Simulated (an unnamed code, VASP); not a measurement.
# The cost of calculations on SrTeS4

The system is a crystal of composition SrTeS4. A relaxation of cell and atoms at the r²SCAN+rVV10 level (6 atoms, 6×6×6 k mesh) needed 2.6 min in the unnamed code, on 2 threads of an Arm Neoverse V2.

Starting cell: 6 atoms, space group C2/m, edges of 7.463, 7.463 and 7.684 Å, angles of 138.3°, 138.3° and 31.2°, 23.32 Å³ per atom. Relaxation of cell and atoms, computed with the unnamed code. Settings: plane waves to 500 eV with PAW; a 6×6×6 k mesh; no spin polarisation. r²SCAN+rVV10 took 2.6 min on 2 threads of an Arm Neoverse V2. Result: relaxed volume 23.85 Å³/atom, no gap.

The cell is the same as at the start above. Single point with forces, stress and fields on a grid, computed with VASP 6.6.1. Settings: plane waves to 500 eV with PAW (S, Sr_sv, Te); a 6×6×4 k mesh; no spin polarisation; PBEsol with 1 MPI rank on an Intel Xeon. Result: no gap, pressure 0.1 GPa, largest force 0.028 eV/Å.

The r²SCAN+rVV10 run was launched with `dft run input.yaml --threads 2 --pin off --max-ram 2211MiB --backend cpu --events-out ev --progress --plain --runs-dir out`.

Each time is the wall time of a single run on a shared host, where other jobs can slow it. The unnamed code was a development build of December 2026, and later builds may differ in speed. Results belong to these settings; their convergence is not shown here.
